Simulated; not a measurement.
# How long does r²SCAN take for CH6F2Ge2?

CH6F2Ge2 (SMILES [F][GeH2][CH2][GeH2][F]) has 11 atoms, and is taken here as neutral and with spin multiplicity 1. A run at the r²SCAN-D4/def2-SVP level (136 basis functions) finished in 6.6 s, on 2 threads of an AMD EPYC (Zen 3). Every run below took under ten seconds.

Neighbour distances: Ge–F 1.75 Å, Ge–C 1.97 Å, Ge–H 1.50 Å, C–H 1.09 Å. Single points, run with an electronic-structure code. Hardware for each run: 2 threads of an AMD EPYC (Zen 3).
- r²SCAN-D4 (def2-SVP, 136 functions; no search from other starts): 6.6 s; energy −4394.64002 hartree
- HF (STO-3G, 57 functions): 2.0 s; energy −4340.53409 hartree

No cost ratio is given, since the runs differ in settings.

The r²SCAN-D4/def2-SVP run was launched with `dft run input.yaml --threads 2 --pin off --max-ram 4350MiB --events-out events.jsonl --progress --plain --runs-dir runs`.

Each time is the wall time of a single run on a shared host, where other jobs can slow it. The times of the program are those of a development build of December 2026. Unless noted, its times include a search for a lower state from other starts. The results hold for the settings shown, and need not be converged.
